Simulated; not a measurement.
What PBE and RPA@PBE cost for C8H10F4O4

C8H10F4O4 (SMILES CC(C)OC(=O)C(=O)OCC(F)(F)C(F)F) has 26 atoms, and is taken here as neutral and with spin multiplicity 1. A run at the RPA@PBE/def2-SVP level (274 basis functions) needed 17 s, on 4 threads of an Arm Neoverse V2, building on an earlier run. Every run below took under a minute.

Neighbour distances: C–F 1.35 to 1.36 Å, C–O 1.20 to 1.46 Å, C–C 1.51 to 1.54 Å, C–H 1.10 Å. Single points, run with an electronic-structure code. Settings: no search from other starts. Hardware for each run: 4 threads of an Arm Neoverse V2.

Method     Basis                      Energy (hartree)  Correlation energy (hartree)  HOMO–LUMO gap (eV)  Dipole (D)  Wall time  Notes
PBE-D4     def2-SVP (274 functions)   −1009.34851       –                             3.56                –           5.5 s      started from an earlier run
r²SCAN-D4  def2-TZVP (556 functions)  −1011.10688       –                             4.00                1.11        27 s       started from an earlier run; also forces
HF         6-31G (164 functions)      −1005.56901       –                             14.25               –           2.6 s
B3LYP-D4   6-31G (164 functions)      −1010.87035       –                             5.59                –           4.8 s
PBE0-D4    def2-SVP (274 functions)   −1009.36553       –                             6.24                –           12 s       started from an earlier run
MP2        def2-SVP (274 functions)   −1007.73494       −2.53102                      –                   –           12 s       16 frozen orbitals; started from an earlier run
RPA@PBE    def2-SVP (274 functions)   −1008.89214       −3.84469                      –                   –           17 s       16 frozen orbitals; started from an earlier run

With matching settings and hardware, B3LYP-D4/6-31G took about 1.8 times as long as HF/6-31G. No ratio to HF/6-31G is drawn for PBE0-D4/def2-SVP, MP2/def2-SVP or RPA@PBE/def2-SVP, since the runs differ in settings.

The RPA@PBE/def2-SVP run was launched with:
    dft run in.yaml --threads 4 --pin off --events-out ev --progress --plain --max-ram 6963MiB

Each time is the wall time of a single run on a shared host, where other jobs can slow it. The program was a development build of December 2026, and later builds may differ in speed. Results belong to these settings; their convergence is not shown here.
